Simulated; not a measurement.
# MoIr3 at 2 levels of theory: results, times and hardware

The system is a crystal of composition MoIr3. A relaxation of cell and atoms at the r²SCAN level (8 atoms, 9×9×8 k mesh) took 89 s, on 4 threads of an Arm Neoverse V1. Every run below took under five minutes.

Starting cell: 8 atoms, space group P6_3/mmc, edges of 5.534, 5.534 and 4.421 Å, angles of 90°, 90° and 120°, 14.66 Å³ per atom. Relaxations of cell and atoms, run with an electronic-structure code. Settings: no spin polarisation.
- PBE (plane waves to 420 eV with PAW; 12×12×8 mesh): 2.6 min on 1 thread of an Intel Xeon Platinum 8488C (Sapphire Rapids); relaxed volume 14.64 Å³/atom, no gap
- r²SCAN (plane waves to 500 eV with PAW; 9×9×8 mesh): 89 s on 4 threads of an Arm Neoverse V1; relaxed volume 14.38 Å³/atom, no gap

No cost ratio is given, since the runs differ in hardware and settings.

The r²SCAN run was launched with `dft run input.yaml --threads 4 --pin off --max-ram 8192MiB --backend cpu --events-out ev --progress --plain --runs-dir out`.

Each time is the wall time of a single run on a shared host, where other jobs can slow it. The program was a development build of December 2026, and later builds may differ in speed. The results hold for the settings shown, and need not be converged.
